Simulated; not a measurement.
# What r²SCAN and CCSD(T) cost for C4H5NO3S

C4H5NO3S (SMILES CC1(C#N)COS(=O)O1) has 14 atoms, and is taken here as neutral and with spin multiplicity 1. A run at the CCSD(T)/def2-SVP level (155 basis functions) needed 38 s, on 4 threads of an Intel Xeon Platinum 8259CL (Cascade Lake). Every run below took under a minute.

Neighbour distances include: S–O 1.45 to 1.68 Å, C–O 1.41 to 1.43 Å, C–N 1.16 Å, C–C 1.47 to 1.55 Å. Single points, computed with an electronic-structure code. Hardware for each run: 4 threads of an Intel Xeon Platinum 8259CL (Cascade Lake).

| Method | Basis | Energy (hartree) | Correlation energy (hartree) | Wall time | Notes |
| --- | --- | --- | --- | --- | --- |
| MP2 | def2-TZVPP (360 functions) | −832.80094 | −1.72602 | 13 s | 13 frozen orbitals |
| CCSD(T) | def2-SVP (155 functions) | −831.85202 | −1.47374 | 38 s | 13 frozen orbitals |

No ratio is drawn from the two times, since the runs differ in settings.

Another geometry was used too. Neighbour distances include: S–O 1.42 to 1.69 Å, C–O 1.39 to 1.41 Å, C–N 1.14 Å, C–C 1.45 to 1.55 Å. Single point, run with an electronic-structure code. Settings: def2-SVP (155 functions); no search from other starts. r²SCAN-D4 took 2.0 s on 4 threads of an Intel Xeon Platinum 8259CL (Cascade Lake). Result: energy −833.25323 hartree.

The CCSD(T)/def2-SVP run was launched with `dft run input.yaml --threads 4 --pin off --max-ram 7830MiB --events-out events.jsonl --progress --plain --runs-dir runs`.

Times are wall-clock times, each measured once on a shared host, where other jobs can slow it. The times of the program are those of a development build of December 2026. Unless noted, its times include a search for a lower state from other starts. Results belong to these settings; their convergence is not shown here.
